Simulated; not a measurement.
# How long does CCSD(T) take for C3H4B2F2O2?

C3H4B2F2O2 (SMILES OB(O)CC#CB(F)F) has 13 atoms, and is taken here as neutral and with spin multiplicity 1. A run at the CCSD(T)/def2-SVP level (146 basis functions) took 48 s, on 4 threads of an Arm Neoverse V1. Every run below took under a minute.

Neighbour distances include: B–F 1.32 Å, B–O 1.36 Å, C–C 1.22 to 1.45 Å, B–C 1.52 to 1.60 Å. Single points, computed with an electronic-structure code. Hardware for each run: 4 threads of an Arm Neoverse V1.

| Method | Basis | Energy (hartree) | Correlation energy (hartree) | Wall time | Notes |
| --- | --- | --- | --- | --- | --- |
| MP2 | def2-TZVPP (335 functions) | −515.96192 | −1.61603 | 9.0 s | 9 frozen orbitals |
| CCSD(T) | def2-SVP (146 functions) | −515.07541 | −1.34832 | 48 s | 9 frozen orbitals |

No ratio is drawn from the two times, since the runs differ in settings.

Another geometry was used too. Neighbour distances include: B–F 1.32 Å, B–O 1.34 to 1.35 Å, C–C 1.21 to 1.43 Å, B–C 1.50 to 1.62 Å. Single point, computed with an electronic-structure code. Settings: def2-SVP (146 functions); no search from other starts. r²SCAN-D4 took 1.7 s on 4 threads of an Arm Neoverse V1. Result: energy −516.11347 hartree.

The CCSD(T)/def2-SVP run was launched with `dft run input.yaml --threads 4 --pin off --max-ram 7830MiB --events-out events.jsonl --progress --plain --runs-dir runs`.

Times are wall-clock times, each measured once on a shared host, where other jobs can slow it. The times of the program are those of a development build of December 2026. Unless noted, its times include a search for a lower state from other starts. The results hold for the settings shown, and need not be converged.
